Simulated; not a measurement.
What r²SCAN and CCSD(T) cost for C3H7NOSi

C3H7NOSi (SMILES N#CC[SiH2]CO) has 13 atoms, and is taken here as neutral and with spin multiplicity 1. A run at the CCSD(T)/def2-SVP level (123 basis functions) needed 39 s, on 2 threads of an AMD EPYC (Zen 3). Every run below took under a minute.

Neighbour distances include: Si–C 1.91 to 1.93 Å, C–O 1.42 Å, C–N 1.16 Å, C–C 1.45 Å. Single points, run with an electronic-structure code. Each run used 2 threads of an AMD EPYC (Zen 3).

Method   Basis                       Energy (hartree)  Correlation energy (hartree)  Wall time  Notes
MP2      def2-TZVPP (295 functions)  −537.06633        −1.04728                      22 s       10 frozen orbitals
CCSD(T)  def2-SVP (123 functions)    −536.55356        −0.92771                      39 s       10 frozen orbitals

No ratio is drawn from the two times, since the runs differ in settings.

Another geometry was used too. Neighbour distances include: Si–C 1.92 to 1.93 Å, C–O 1.42 Å, C–N 1.15 Å, C–C 1.43 Å. Single point, computed with an electronic-structure code. Settings: def2-SVP (123 functions); no search from other starts. r²SCAN-D4 took 5.1 s on 2 threads of an AMD EPYC (Zen 3). Result: energy −537.52515 hartree, HOMO–LUMO gap 5.80 eV.

The CCSD(T)/def2-SVP run was launched with:
    dft run input.yaml --threads 2 --pin off --max-ram 5220MiB --events-out events.jsonl --progress --plain --runs-dir runs

Each time is the wall time of a single run on a host shared with other jobs, which makes it rough. The program was a development build of December 2026, and later builds may differ in speed. Unless noted, its times include a search for a lower state from other starts. The results hold for the settings shown, and need not be converged.
